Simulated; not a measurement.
# CHF2Si: results and run times by method

CHF2Si (SMILES F[C-]=[SiH]F) has 5 atoms, and is taken here with a charge of −1 and with spin multiplicity 1. A run at the r²SCAN-D4/def2-SVPD level (98 basis functions) took 2.4 s, on 1 thread of an Arm Neoverse V1. Every run below took under ten seconds.

Neighbour distances: Si–F 1.71 Å, Si–C 1.73 Å, C–F 1.47 Å, Si–H 1.48 Å. Single points, run with an electronic-structure code. Hardware for each run: 1 thread of an Arm Neoverse V1.
- r²SCAN-D4 (def2-SVPD, 98 functions; no search from other starts): 2.4 s; energy −527.45355 hartree
- HF (STO-3G, 25 functions): 0.12 s; energy −519.31594 hartree

No ratio is drawn from the two times, since the runs differ in settings.

The r²SCAN-D4/def2-SVPD run was launched with `dft run input.yaml --threads 1 --pin off --max-ram 2610MiB --events-out events.jsonl --progress --plain --runs-dir runs`.

Each time is the wall time of a single run on a host shared with other jobs, which makes it rough. The times of the program are those of a development build of December 2026. Unless noted, its times include a search for a lower state from other starts. The results hold for the settings shown, and need not be converged.
